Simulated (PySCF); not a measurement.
C5H3O2 at 2 levels of theory: results, times and hardware

C5H3O2 (SMILES C#CC=CC(=O)[O-]) has 10 atoms, and is taken here with a charge of −1 and with spin multiplicity 1. An NMR calculation at the PBE0/pcSseg-1 level (134 basis functions) took 16 s in PySCF, on 1 thread of an Intel Xeon Platinum 8488C (Sapphire Rapids). Every run below took under a minute.

Neighbour distances: C–O 1.24 Å, C–C 1.20 to 1.55 Å, C–H 1.05 to 1.09 Å. NMR calculations with field gradients and a triplet excitation, run with PySCF 2.14.0 (with in-house routines). Settings: density fitting. Hardware for each run: 1 thread of an Intel Xeon Platinum 8488C (Sapphire Rapids).

Method  Basis                        Mean C shielding (ppm)  Mean H shielding (ppm)  HOMO–LUMO gap (eV)  Wall time  Notes
PW91    Sadlej pVTZ (195 functions)  73.1                    26.13                   2.04                42 s
PBE0    pcSseg-1 (134 functions)     62.3                    26.66                   4.39                16 s       also fields on a grid

No cost ratio is given, since the runs differ in settings.

Each time is the wall time of a single run on a shared host, where other jobs can slow it. Results belong to these settings; their convergence is not shown here.
